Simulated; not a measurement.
# Timings for K3P: PBE and r²SCAN

The system is a crystal of composition K3P. A relaxation of cell and atoms at the r²SCAN+rVV10 level (4 atoms, 4×4×4 k mesh) took 18 s, on 2 threads of an AMD EPYC 7R13 (Zen 3).

Starting cell: 4 atoms, space group Pm-3m, edges of 5.051 Å, angles of 90°, 32.22 Å³ per atom. Relaxation of cell and atoms, run with an electronic-structure code. Further output: fields on a grid. Settings: plane waves to 500 eV with PAW; a 4×4×4 k mesh; no spin polarisation. r²SCAN+rVV10 took 18 s on 2 threads of an AMD EPYC 7R13 (Zen 3). Result: relaxed volume 31.83 Å³/atom, no gap.

Starting cell: 4 atoms, space group Pm-3m, edges of 5.186 Å, angles of 90°, 34.87 Å³ per atom. Relaxation of cell and atoms, computed with an electronic-structure code. Settings: plane waves to 420 eV with PAW; a 10×10×10 k mesh; no spin polarisation. PBE took 20 s on 1 thread of an Intel Xeon 6975P-C (Granite Rapids). Result: relaxed volume 34.45 Å³/atom, no gap.

The r²SCAN+rVV10 run was launched with `dft run input.yaml --threads 2 --pin off --max-ram 20275MiB --backend cpu --events-out ev --progress --plain --runs-dir out`.

Times are wall-clock times, each measured once on a host shared with other jobs, which makes it rough. The program was a development build of December 2026, and later builds may differ in speed. The results hold for the settings shown, and need not be converged.
